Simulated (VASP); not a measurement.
# How long does r²SCAN take for HoAs?

The system is a crystal of composition HoAs. A run at the r²SCAN level (2 atoms, 11×11×11 k mesh) took 25 min in VASP, with 1 MPI rank on an AMD EPYC 9R14 (Zen 4).

Cell: 2 atoms, space group Fm-3m, edges of 4.079 Å, angles of 60°, 24.00 Å³ per atom. Single points, computed with VASP 6.6.1.

| Method | Basis | k mesh | Gap (eV) | Pressure (GPa) | Net moment (μB) | Wall time | Hardware | Notes |
| --- | --- | --- | --- | --- | --- | --- | --- | --- |
| PBE | PAW (As, Ho), 600 eV | 4×4×4 | none | 1.7 | – | 24 s | 1 MPI rank, AMD EPYC 7R43 (Zen 3) | no spin polarisation |
| r²SCAN | PAW (As, Ho), 800 eV | 11×11×11 | none | 1.1 | 3.97 | 25 min | 1 MPI rank, AMD EPYC 9R14 (Zen 4) | spin-polarised; also populations |

No cost ratio is given, since the runs differ in hardware and settings. The time of r²SCAN includes a first step with PBE, which took 7.4 min.

Each step of the r²SCAN run was launched with `mpirun -np 1 vasp_std > vasp.out`.

Times are wall-clock times, each measured once on a shared host, where other jobs can slow it. The 4×4×4 mesh is coarse, and a denser one would cost more. Some runs may not have reached the lowest state. Results belong to these settings; their convergence is not shown here.
